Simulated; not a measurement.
# The cost of calculations on SiPNH4

SiPNH4 (SMILES [SiH2]N=[PH2+]) has 7 atoms, and is taken here with a charge of +1 and with spin multiplicity 2. A run at the r²SCAN-D4/def2-SVP level (70 basis functions) finished in 1.4 s, on 1 thread of an Intel Xeon 6975P-C (Granite Rapids). Every run below took under ten seconds.

Neighbour distances: P–N 1.60 Å, Si–N 1.65 Å, P–H 1.41 Å, Si–H 1.45 Å. Single points, run with an electronic-structure code. Settings: unrestricted. Each run used 1 thread of an Intel Xeon 6975P-C (Granite Rapids).

| Method | Basis | Energy (hartree) | Wall time | Notes |
| --- | --- | --- | --- | --- |
| r²SCAN-D4 | def2-SVP (70 functions) | −687.33584 | 1.4 s | no search from other starts |
| HF | STO-3G (27 functions) | −678.32532 | 0.32 s |  |

No cost ratio is given, since the runs differ in settings. ⟨S²⟩ of the unrestricted determinant reaches 1.13, against 0.75 for a pure spin state.

The r²SCAN-D4/def2-SVP run was launched with `dft run input.yaml --threads 1 --pin off --max-ram 2610MiB --events-out events.jsonl --progress --plain --runs-dir runs`.

Times are wall-clock times, each measured once on a host shared with other jobs, which makes it rough. The times of the program are those of a development build of December 2026. Unless noted, its times include a search for a lower state from other starts. The results hold for the settings shown, and need not be converged.
